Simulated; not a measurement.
# NbNH2SClF: results and run times by method

NbNH2SClF (SMILES [NH2][Nb]([F])(=[S])[Cl]) has 7 atoms, and is taken here as neutral and with spin multiplicity 3, which need not be its ground state. A run at the B3LYP5/cc-pVTZ-DK level (233 basis functions) took 38 s, on 4 threads of an AMD EPYC 7R43 (Zen 3). Every run below took under a minute.

Neighbour distances include: Nb–Cl 2.29 Å, Nb–S 2.13 Å, Nb–F 1.86 Å, Nb–N 1.93 Å. Single point, computed with an electronic-structure code. Settings: cc-pVTZ-DK (233 functions); unrestricted. B3LYP5 took 38 s on 4 threads of an AMD EPYC 7R43 (Zen 3). Result: energy −4836.22487 hartree.

Another geometry was used too. Neighbour distances include: Nb–Cl 2.86 Å, Nb–S 2.66 Å, Nb–F 2.33 Å, Nb–N 2.42 Å. The geometry need not be a minimum. Single point with forces, computed with an electronic-structure code. Settings: x2c-TZVPPall (253 functions); unrestricted. LDA took 23 s on 4 threads of an AMD EPYC 7R43 (Zen 3). Result: energy −4827.80762 hartree, dipole 4.50 D.

The B3LYP5/cc-pVTZ-DK run was launched with `dft run in.yaml --threads 4 --pin off --events-out ev --progress --plain --max-ram 10444MiB`.

Each time is the wall time of a single run on a host shared with other jobs, which makes it rough. The times of the program are those of a development build of December 2026. Unless noted, its times include a search for a lower state from other starts. Results belong to these settings; their convergence is not shown here.
